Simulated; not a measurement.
# ReSb: results and run times by method

The system is a crystal of composition ReSb. A run at the r²SCAN level (4 atoms, 10×10×6 k mesh) took 11 s, on 2 threads of an Arm Neoverse V2. Every run below took under a minute.

Cell: 4 atoms, space group P6_3/mmc, edges of 4.323, 4.323 and 5.115 Å, angles of 90°, 90° and 120°, 20.70 Å³ per atom. Single points with forces, stress and populations, computed with an electronic-structure code. Settings: a 10×10×6 k mesh; no spin polarisation. Each run used 2 threads of an Arm Neoverse V2.

| Method | Basis | Gap (eV) | Pressure (GPa) | Wall time | Notes |
| --- | --- | --- | --- | --- | --- |
| LDA | PAW, 420 eV | none | −8.4 | 4.2 s |  |
| PBEsol | PAW, 420 eV | none | −5.5 | 4.5 s |  |
| r²SCAN | PAW, 500 eV | none | −3.0 | 11 s | also fields on a grid |

No ratio to LDA is drawn for r²SCAN, since the runs differ in settings.

The r²SCAN run was launched with `dft run input.yaml --threads 2 --pin off --max-ram 2662MiB --backend cpu --events-out ev --progress --plain --runs-dir out`.

Times are wall-clock times, each measured once on a shared host, where other jobs can slow it. The times of the program are those of a development build of December 2026. Results belong to these settings; their convergence is not shown here.
